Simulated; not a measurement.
# C3H7AlF2O: results and run times by method

C3H7AlF2O has 14 atoms, and is taken here with a charge of −1 and with spin multiplicity 2. A run at the PBE0/def2-SVPD level (209 basis functions) needed 3.6 s, on 2 threads of an AMD EPYC 9R45 (Zen 5). Every run below took under ten seconds.

Neighbour distances include: Al–F 1.65 Å, Al–O 1.68 Å, C–O 1.41 Å, C–C 1.52 Å. Single point, run with an electronic-structure code. Settings: def2-SVPD (209 functions); unrestricted; no search from other starts. PBE0 took 3.6 s on 2 threads of an AMD EPYC 9R45 (Zen 5). Result: energy −635.19508 hartree.

Another geometry was used too. Neighbour distances include: Al–F 1.63 to 1.64 Å, Al–O 1.66 Å, C–O 1.41 Å, C–C 1.52 Å. Single point, computed with an electronic-structure code. Settings: def2-TZVP (265 functions); unrestricted. revPBE0 took 9.0 s on 4 threads of an Arm Neoverse V2. Result: energy −635.98474 hartree.

The PBE0/def2-SVPD run was launched with `dft run input.yaml --threads 2 --pin off --max-ram 6090MiB --events-out events.jsonl --progress --plain --runs-dir runs`.

Each time is the wall time of a single run on a shared host, where other jobs can slow it. The times of the program are those of a development build of December 2026. Unless noted, its times include a search for a lower state from other starts. Results belong to these settings; their convergence is not shown here.
